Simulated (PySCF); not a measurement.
# The cost of calculations on C5H15NSi2

C5H15NSi2 (SMILES CCC[SiH]1CC[SiH2]N1) has 23 atoms, and is taken here as neutral and with spin multiplicity 1. An NMR calculation at the PBE0/pcSseg-1 level (225 basis functions) took 43 s in PySCF, on 1 thread of an Intel Xeon 6975P-C (Granite Rapids). Every run below took under a minute.

Neighbour distances include: Si–N 1.74 to 1.75 Å, Si–C 1.88 to 1.89 Å, C–C 1.52 to 1.54 Å, Si–H 1.50 Å. NMR calculations, computed with PySCF 2.14.0 (with in-house routines). Settings: pcSseg-1 (225 functions); density fitting. Each one ran with 1 thread of an Intel Xeon 6975P-C (Granite Rapids).
- PBE0 (also field gradients and fields on a grid): 43 s; mean C shielding 169.3 ppm, mean H shielding 29.63 ppm, HOMO–LUMO gap 7.85 eV
- ωB97X-D: 46 s; mean C shielding 170.2 ppm, mean H shielding 29.80 ppm, HOMO–LUMO gap 11.51 eV

No ratio is drawn from the two times, since the runs differ in settings.

Each time is the wall time of a single run on a host shared with other jobs, which makes it rough. The results hold for the settings shown, and need not be converged.
